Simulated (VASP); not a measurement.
# What PBE and r²SCAN cost for TiTaAlO6

The system is a crystal of composition TiTaAlO6. A run at the r²SCAN level (18 atoms, 5×5×3 k mesh) finished in 8.3 min in VASP, with 1 MPI rank on an Intel Xeon Platinum 8559C (Emerald Rapids). Every run below took under ten minutes.

Cell: 18 atoms, space group P4_2nm, edges of 4.627, 4.627 and 8.934 Å, angles of 90°, 10.63 Å³ per atom. Single points with forces, stress and field gradients, run with VASP 6.6.1. Settings: plane waves to 520 eV with PAW (Al, O, Ta_pv, Ti_sv); a 5×5×3 k mesh; no spin polarisation.

| Method | Gap (eV) | Pressure (GPa) | Largest force (eV/Å) | Wall time | Hardware | Notes |
| --- | --- | --- | --- | --- | --- | --- |
| PBE+U | 2.16 | 0.5 | 0.165 | 5.2 min | 4 MPI ranks, AMD EPYC 7R13 (Zen 3) | U = 2 eV on Ti; symmetry off |
| r²SCAN | 2.41 | −6.4 | 0.170 | 8.3 min | 1 MPI rank, Intel Xeon Platinum 8559C (Emerald Rapids) |  |

No ratio is drawn from the two times, since the runs differ in hardware and settings. From PBE+U to r²SCAN the gap goes from 2.16 to 2.41 eV. The time of r²SCAN includes a first step with PBE, which took 1.8 min.

Each step of the r²SCAN run was launched with `mpirun -np 1 vasp_std > vasp.out`.

Times are wall-clock times, each measured once on a shared host, where other jobs can slow it. Gaps are read on the k mesh, which can miss the band edges. Results belong to these settings; their convergence is not shown here.
